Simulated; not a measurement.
# Timings for Si53F: PBE, HSE06 and more

The system is a supercell of composition Si53F with a charge of +1 per cell. A run at the HSE06 level (54 atoms, 1×1×1 shifted k mesh) finished in 65 s, on 8 threads of an Arm Neoverse V2, building on an earlier run. Every run below took under five minutes.

Cell: 54 atoms, edges of 11.603 Å, angles of 60°, 20.46 Å³ per atom. Single points with forces, run with an electronic-structure code. Settings: no spin polarisation. Hardware for each run: 8 threads of an Arm Neoverse V2.

| Method | Basis | k mesh | Gap (eV) | Largest force (eV/Å) | Wall time | Notes |
| --- | --- | --- | --- | --- | --- | --- |
| PBE | PAW (an earlier set), 420 eV | 2×2×2 shifted | 0.50 | 0.024 | 14 s | started from an earlier run; also populations and analysis of states |
| r²SCAN | PAW (an earlier set), 500 eV | 2×2×2 shifted | 0.53 | 0.494 | 46 s |  |
| HSE06 | PAW (an earlier set), 420 eV | 1×1×1 shifted | 1.34 | 0.466 | 65 s | started from an earlier run; also populations and analysis of states |

No ratio to PBE is drawn for r²SCAN or HSE06, since the runs differ in settings. At one k point in this cell, the results of HSE06 may be off.

The HSE06 run was launched with `dft run input.yaml --threads 8 --pin off --max-ram 18841MiB --backend cpu --events-out ev --progress --plain --runs-dir out`.

Each time is the wall time of a single run on a shared host, where other jobs can slow it. The times of the program are those of a development build of December 2026. Gaps lie between the cell's highest filled and lowest empty level on the k mesh. Results belong to these settings; their convergence is not shown here.
